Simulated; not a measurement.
What PBEsol and r²SCAN cost for Ge6Si6

The system is an interface cell of composition Ge6Si6. A relaxation of the atoms and part of the cell at the r²SCAN level (12 atoms, 9×9×2 k mesh) needed 83 s, on 2 threads of an AMD EPYC 9R45 (Zen 5). Every run below took under five minutes.

Starting cell: 12 atoms, edges of 4.013, 4.013 and 23.596 Å, angles of 90°, 59.3° and 120°. Relaxation of the atoms and part of the cell, computed with an electronic-structure code. Further output: populations. Settings: plane waves to 420 eV with PAW; a 9×9×2 k mesh; no spin polarisation. PBEsol took 91 s on 1 thread of an Intel Xeon 6975P-C (Granite Rapids). Result: gap 0.14 eV.

Another structure of this composition, at the start: 12 atoms, edges of 4.013, 4.013 and 23.632 Å, angles of 90°, 59.4° and 120°. Relaxation of the atoms and part of the cell, computed with an electronic-structure code. Further output: populations. Settings: plane waves to 500 eV with PAW; a 9×9×2 k mesh; no spin polarisation. r²SCAN took 83 s on 2 threads of an AMD EPYC 9R45 (Zen 5). Result: gap 0.48 eV.

The r²SCAN run was launched with:
    dft run input.yaml --threads 2 --pin off --max-ram 5120MiB --backend cpu --events-out ev --progress --plain --runs-dir out

Times are wall-clock times, each measured once on a shared host, where other jobs can slow it. The times of the program are those of a development build of December 2026. Gaps lie between the cell's highest filled and lowest empty level on the k mesh. Results belong to these settings; their convergence is not shown here.
